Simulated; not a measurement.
# C2H3Si: results and run times by method

C2H3Si (SMILES [CH+]=C=[SiH2]) has 6 atoms, and is taken here with a charge of +1 and with spin multiplicity 1. A run at the CCSD(T)/def2-TZVPP level (146 basis functions) finished in 11 s, on 2 threads of an Arm Neoverse V1. Every run below took under a minute.

Neighbour distances: Si–C 1.74 Å, C–C 1.21 Å, Si–H 1.47 Å, C–H 1.07 Å. Single points, computed with an electronic-structure code. Settings: def2-TZVPP (146 functions). Hardware for each run: 2 threads of an Arm Neoverse V1.

| Method | Energy (hartree) | Correlation energy (hartree) | HOMO–LUMO gap (eV) | Wall time | Notes |
| --- | --- | --- | --- | --- | --- |
| PBE-D4 | −366.89500 | – | – | 1.2 s |  |
| r²SCAN-D4 | −367.07019 | – | – | 2.7 s |  |
| B3LYP-D4 | −367.18045 | – | – | 1.7 s |  |
| PBE0-D4 | −366.92536 | – | 5.10 | 1.5 s |  |
| ωB97M-V | −367.09411 | – | – | 5.5 s |  |
| CCSD(T) | −366.52971 | −0.43543 | – | 11 s | 7 frozen orbitals |

With matching settings and hardware, r²SCAN-D4 took about 2.1 times as long as PBE-D4, ωB97M-V about 4.4 times and CCSD(T) about 8.4 times.

The CCSD(T) run was launched with `dft run in.yaml --threads 2 --pin off --events-out ev --progress --plain --max-ram 4352MiB`.

Times are wall-clock times, each measured once on a shared host, where other jobs can slow it. The program was a development build of December 2026, and later builds may differ in speed. Unless noted, its times include a search for a lower state from other starts. The results hold for the settings shown, and need not be converged.
